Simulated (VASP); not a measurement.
# The cost of calculations on Mg5SiN2

The system is a crystal of composition Mg5SiN2. A run at the r²SCAN level (8 atoms, 12×12×12 k mesh) took 2.2 h in VASP, with 1 MPI rank on an Intel Xeon (Emerald Rapids).

Cell: 8 atoms, space group I-4m2, edges of 8.832 Å, angles of 154.1°, 154.1° and 36.9°, 16.37 Å³ per atom. Single points with forces and stress, run with VASP 6.6.1. Settings: a 12×12×12 k mesh; no spin polarisation.

| Method | Basis | Gap (eV) | Pressure (GPa) | Largest force (eV/Å) | Wall time | Hardware | Notes |
| --- | --- | --- | --- | --- | --- | --- | --- |
| PBE | PAW (Mg, N, Si), 520 eV | none | −0.2 | 0.013 | 59 min | 1 MPI rank, Intel Xeon Platinum 8259CL (Cascade Lake) | also fields on a grid |
| r²SCAN | PAW (Mg, N, Si), 660 eV | none | −2.2 | 0.065 | 2.2 h | 1 MPI rank, Intel Xeon (Emerald Rapids) |  |

No ratio is drawn from the two times, since the runs differ in hardware and settings. The time of r²SCAN includes a first step with PBE, which took 29 min.

Each step of the r²SCAN run was launched with `mpirun -np 1 vasp_std > vasp.out`.

Times are wall-clock times, each measured once on a host shared with other jobs, which makes it rough. Results belong to these settings; their convergence is not shown here.
